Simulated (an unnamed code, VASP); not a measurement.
# What PBE and G₀W₀@PBE cost for AlAs

The system is a crystal of composition AlAs. A run at the G₀W₀@PBE level (4 atoms, 6×6×2 k mesh) finished in 24 min in the unnamed code, on 2 threads of an Arm Neoverse V2.

Cell: 4 atoms, space group P6_3mc, edges of 4.007, 4.007 and 6.584 Å, angles of 90°, 90° and 120°, 22.89 Å³ per atom. Single points, run with the unnamed code. Settings: no spin polarisation.

| Method | Basis | k mesh | Gap (eV) | Pressure (GPa) | Largest force (eV/Å) | Wall time | Hardware | Notes |
| --- | --- | --- | --- | --- | --- | --- | --- | --- |
| PBE | PAW, 420 eV | 12×12×4 | 1.76 | 1.9 | 0.000 | 5.5 s | 2 threads, Arm Neoverse V2 | also forces, stress and bands on a path |
| r²SCAN | PAW, 500 eV | 6×6×4 | 2.13 | 0.0 | 0.001 | 4.6 s | 2 threads, Arm Neoverse V2 | also forces and stress |
| HSE06 | PAW, 420 eV | 6×6×2 | 2.41 | 0.1 | 0.011 | 42 s | 4 threads, Arm Neoverse V1 | also forces, stress, bands on a path and fields on a grid |
| HSE06 | PAW, 420 eV | 6×6×4 | 2.41 | 0.2 | 0.008 | 78 s | 4 threads, Arm Neoverse V1 | also forces, stress and bands on a path |
| HSE06 | PAW, 420 eV | 6×6×4 | 2.41 | 0.2 | 0.008 | 46 s | 1 × NVIDIA H100 + 2 threads, AMD EPYC 7R13 (Zen 3) | also forces, stress and bands on a path |
| G₀W₀@HSE06 | PAW, 420 eV | 6×6×2 | 2.76 | – | – | 7.1 min | 2 threads, Arm Neoverse V2 | 344 empty bands; screening to 140 eV; contour deformation |
| G₀W₀@LDA | PAW, 420 eV | 6×6×2 | 2.38 | – | – | 5.1 min | 2 threads, Arm Neoverse V2 | 344 empty bands; screening to 140 eV; contour deformation |
| G₀W₀@PBE | PAW, 420 eV | 6×6×2 | 2.52 | – | – | 24 min | 2 threads, Arm Neoverse V2 | 632 empty bands; screening to 210 eV; contour deformation |

No ratio to PBE is drawn for the higher levels, since the runs differ in hardware or settings. The 2.76 eV of G₀W₀@HSE06 is a quasiparticle gap; its starting point has 2.41 eV.

Starting cell: 4 atoms, space group P6_3mc, edges of 4.043, 4.043 and 6.638 Å, angles of 90°, 90° and 120°, 23.49 Å³ per atom. Relaxations of cell and atoms, computed with VASP 6.6.1. Settings: a 6×6×4 k mesh; no spin polarisation.

| Method | Basis | Relaxed volume (Å³/atom) | Gap (eV) |
| --- | --- | --- | --- |
| PBEsol | PAW (Al, As), 600 eV | 22.93 | 1.65 |
| r²SCAN | PAW (Al, As), 550 eV | 22.88 | 2.12 |

The G₀W₀@PBE run was launched with `dft run input.yaml --threads 2 --pin off --max-ram 3686MiB --backend cpu --events-out ev --progress --plain --runs-dir out`.

Times are wall-clock times, each measured once on a shared host, where other jobs can slow it. Other jobs may have used the GPU too. The unnamed code was a development build of December 2026, and later builds may differ in speed. Gaps are read on the k mesh, which can miss the band edges. The results hold for the settings shown, and need not be converged.
